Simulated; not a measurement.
# How long does CCSD(T) take for C4H3BrO?

C4H3BrO (SMILES CC#CC(=O)Br) has 9 atoms, and is taken here as neutral and with spin multiplicity 1. A run at the CCSD(T)/def2-SVP level (117 basis functions) finished in 20 s, on 2 threads of an Intel Xeon Platinum 8259CL (Cascade Lake). Every run below took under a minute.

Neighbour distances: C–Br 1.99 Å, C–O 1.19 Å, C–C 1.22 to 1.45 Å, C–H 1.10 Å. Single points, run with an electronic-structure code. Each one ran with 2 threads of an Intel Xeon Platinum 8259CL (Cascade Lake).
- MP2 (def2-TZVPP, 245 functions; 14 frozen orbitals): 15 s; energy −2801.64679 hartree, correlation energy −1.13055 hartree
- CCSD(T) (def2-SVP, 117 functions; 14 frozen orbitals): 20 s; energy −2800.92580 hartree, correlation energy −0.98968 hartree

No ratio is drawn from the two times, since the runs differ in settings.

Another geometry was used too. Neighbour distances: C–Br 2.01 Å, C–O 1.18 Å, C–C 1.21 to 1.43 Å, C–H 1.09 Å. Single point, run with an electronic-structure code. Settings: def2-SVP (117 functions); no search from other starts. r²SCAN-D4 took 1.9 s on 2 threads of an Intel Xeon Platinum 8259CL (Cascade Lake). Result: energy −2802.92787 hartree.

The CCSD(T)/def2-SVP run was launched with `dft run input.yaml --threads 2 --pin off --max-ram 4350MiB --events-out events.jsonl --progress --plain --runs-dir runs`.

Each time is the wall time of a single run on a host shared with other jobs, which makes it rough. The program was a development build of December 2026, and later builds may differ in speed. Unless noted, its times include a search for a lower state from other starts. Results belong to these settings; their convergence is not shown here.
